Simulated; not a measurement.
Timings for CH6SiZn: PBE, PBE0 and more

CH6SiZn has 9 atoms, and is taken here as neutral and with spin multiplicity 3, which need not be its ground state. A run at the PBE0-D4/def2-TZVP level (152 basis functions) took 4.7 s, on 4 threads of an Intel Xeon 6975P-C (Granite Rapids). Every run below took under ten seconds.

Neighbour distances: Zn–Si 2.38 Å, Zn–C 1.95 Å, Si–H 1.51 Å, C–H 1.11 Å. Single points, run with an electronic-structure code. Settings: def2-TZVP (152 functions); unrestricted; no search from other starts. Each run used 4 threads of an Intel Xeon 6975P-C (Granite Rapids).

Method     Energy (hartree)  Wall time  Notes
PBE-D4     −2109.98068       2.2 s      started from an earlier run
r²SCAN-D4  −2110.38951       5.5 s      started from an earlier run
PBE0-D4    −2110.03088       4.7 s

No ratio to PBE-D4 is drawn for r²SCAN-D4 or PBE0-D4, because of different settings or a start from an earlier run.

The PBE0-D4 run was launched with:
    dft run in.yaml --threads 4 --pin off --events-out ev --progress --plain --max-ram 3916MiB

Times are wall-clock times, each measured once on a host shared with other jobs, which makes it rough. The program was a development build of December 2026, and later builds may differ in speed. Results belong to these settings; their convergence is not shown here.
